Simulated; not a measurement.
# CuAl7 at 9 levels of theory: results, times and hardware

CuAl7 has 8 atoms, and is taken here as neutral and with spin multiplicity 1. A run at the CCSD(T)/def2-SVP level (157 basis functions) took 18 s, on 4 threads of an AMD EPYC 9R14 (Zen 4), building on an earlier run.

Neighbour distances: Cu–Al 2.42 to 2.47 Å, Al–Al 2.50 to 2.78 Å. Single points, computed with an electronic-structure code. Settings: no search from other starts. Hardware for each run: 4 threads of an AMD EPYC 9R14 (Zen 4).

| Method | Basis | Energy (hartree) | Correlation energy (hartree) | HOMO–LUMO gap (eV) | Dipole (D) | Wall time | Notes |
| --- | --- | --- | --- | --- | --- | --- | --- |
| PBE-D4 | def2-TZVP (304 functions) | −3336.54107 | – | 0.48 | 0.91 | 6.0 s | started from an earlier run; also forces |
| r²SCAN-D4 | def2-TZVP (304 functions) | −3337.48716 | – | 0.56 | – | 12 s | started from an earlier run |
| HF | 6-31G (118 functions) | −3331.74371 | – | 4.82 | – | 1.4 s |  |
| B3LYP-D4 | def2-TZVP (304 functions) | −3337.83247 | – | 1.37 | – | 11 s | started from an earlier run |
| HSE06-D4 | def2-TZVP (304 functions) | −3336.61040 | – | 0.92 | – | 10 s | started from an earlier run |
| PBE0-D4 | def2-TZVP (304 functions) | −3336.65183 | – | 1.59 | – | 11 s | started from an earlier run |
| MP2 | def2-TZVP (304 functions) | −3333.40701 | −1.10420 | – | – | 12 s | 44 frozen orbitals; started from an earlier run |
| RPA@PBE | def2-TZVP (304 functions) | −3333.70612 | −1.53099 | – | – | 31 s | 44 frozen orbitals; started from an earlier run |
| CCSD(T) | def2-SVP (157 functions) | −3332.38077 | −0.89832 | – | – | 18 s | 44 frozen orbitals; started from an earlier run |

No ratio to PBE-D4/def2-TZVP is drawn for the higher levels, since the runs differ in settings.

The CCSD(T)/def2-SVP run was launched with `dft run in.yaml --threads 4 --pin off --events-out ev --progress --plain --max-ram 4787MiB`.

Times are wall-clock times, each measured once on a shared host, where other jobs can slow it. The times of the program are those of a development build of December 2026. Results belong to these settings; their convergence is not shown here.
